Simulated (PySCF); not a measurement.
# C3H6BF2NO at 2 levels of theory: results, times and hardware

C3H6BF2NO (SMILES [BH3-][N+]#CCOC(F)F) has 14 atoms, and is taken here as neutral and with spin multiplicity 1. A TDDFT calculation at the PBE0/def2-SVPD level (217 basis functions) needed 67 s in PySCF, on 1 thread of an Arm Neoverse N1. Every run below took under five minutes.

Neighbour distances include: C–F 1.35 Å, C–O 1.35 to 1.43 Å, C–N 1.15 Å, B–N 1.45 Å. TDDFT calculations with polarisability, run with PySCF 2.14.0 (with in-house routines). Settings: density fitting. Each one ran with 1 thread of an Arm Neoverse N1.
- B3LYP (pcseg-1, 142 functions; 6 singlets): 32 s; lowest singlet excitation 4.89 eV, HOMO–LUMO gap 6.04 eV
- PBE0 (def2-SVPD, 217 functions; 6 singlets and 2 triplets; also fields on a grid): 67 s; lowest singlet excitation 4.96 eV, HOMO–LUMO gap 6.42 eV

No ratio is drawn from the two times, since the runs differ in settings.

Times are wall-clock times, each measured once on a host shared with other jobs, which makes it rough. Results belong to these settings; their convergence is not shown here.
